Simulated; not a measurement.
# CH4NSSi at 6 levels of theory: results, times and hardware

CH4NSSi (SMILES [NH3+]C=[Si]=S) has 8 atoms, and is taken here with a charge of +1 and with spin multiplicity 1. A run at the CCSD(T)/def2-TZVPP level (202 basis functions) took 38 s, on 2 threads of an Intel Xeon at 2.6 GHz. Every run below took under a minute.

Neighbour distances include: Si–S 1.90 Å, Si–C 1.70 Å, C–N 1.46 Å, N–H 1.02 to 1.03 Å. Single points, computed with an electronic-structure code. Settings: def2-TZVPP (202 functions). Each one ran with 2 threads of an Intel Xeon at 2.6 GHz.

| Method | Energy (hartree) | Correlation energy (hartree) | HOMO–LUMO gap (eV) | Wall time | Notes |
| --- | --- | --- | --- | --- | --- |
| PBE-D4 | −782.26817 | – | – | 2.0 s |  |
| r²SCAN-D4 | −782.58718 | – | – | 3.2 s |  |
| B3LYP-D4 | −782.74119 | – | – | 2.8 s |  |
| PBE0-D4 | −782.32719 | – | 4.53 | 2.8 s |  |
| ωB97M-V | −782.61262 | – | – | 7.5 s |  |
| CCSD(T) | −781.58030 | −0.71183 | – | 38 s | 12 frozen orbitals |

With matching settings and hardware, r²SCAN-D4 took about 1.6 times as long as PBE-D4, ωB97M-V about 3.8 times and CCSD(T) about 19 times.

The CCSD(T) run was launched with `dft run in.yaml --threads 2 --pin off --events-out ev --progress --plain --max-ram 4352MiB`.

Times are wall-clock times, each measured once on a shared host, where other jobs can slow it. The program was a development build of December 2026, and later builds may differ in speed. Unless noted, its times include a search for a lower state from other starts. The results hold for the settings shown, and need not be converged.
